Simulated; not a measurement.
# What PBE and r²SCAN cost for CsNiI3

The system is a crystal of composition CsNiI3. A run at the r²SCAN+U level (10 atoms, 3×3×3 k mesh) needed 18 s, on 8 threads of an Arm Neoverse V2. Every run below took under five minutes.

Cell: 10 atoms, space group P6_3/mmc, edges of 7.947, 7.947 and 6.657 Å, angles of 90°, 90° and 120°, 36.41 Å³ per atom. Single points with forces, stress and populations, computed with an electronic-structure code. Settings: spin-polarised.

| Method | Basis | k mesh | Gap (eV) | Pressure (GPa) | Largest force (eV/Å) | Net moment (μB) | Wall time | Hardware | Notes |
| --- | --- | --- | --- | --- | --- | --- | --- | --- | --- |
| PBE | PAW, 420 eV | 3×3×4 | 0.76 | 1.0 | 0.062 | 0.00 | 2.7 min | 1 thread, Intel Xeon at 2.5 GHz (Skylake/Cascade Lake) |  |
| PBEsol+U | PAW, 420 eV | 3×3×3 | 0.60 | −0.7 | 0.263 | 4.00 | 6.1 s | 8 threads, Arm Neoverse V2 | U = 2 eV on Ni |
| r²SCAN+U | PAW, 500 eV | 3×3×3 | 1.80 | 1.3 | 0.117 | 0.00 | 18 s | 8 threads, Arm Neoverse V2 | U = 2 eV on Ni |

No ratio to PBE is drawn for r²SCAN+U, since the runs differ in hardware and settings.

The r²SCAN+U run was launched with `dft run input.yaml --threads 8 --pin off --max-ram 12288MiB --backend cpu --events-out ev --progress --plain --runs-dir out`.

Times are wall-clock times, each measured once on a host shared with other jobs, which makes it rough. The times of the program are those of a development build of December 2026. With spin, its times can include a search for a lower state. Gaps are read on the k mesh, which can miss the band edges. Results belong to these settings; their convergence is not shown here.
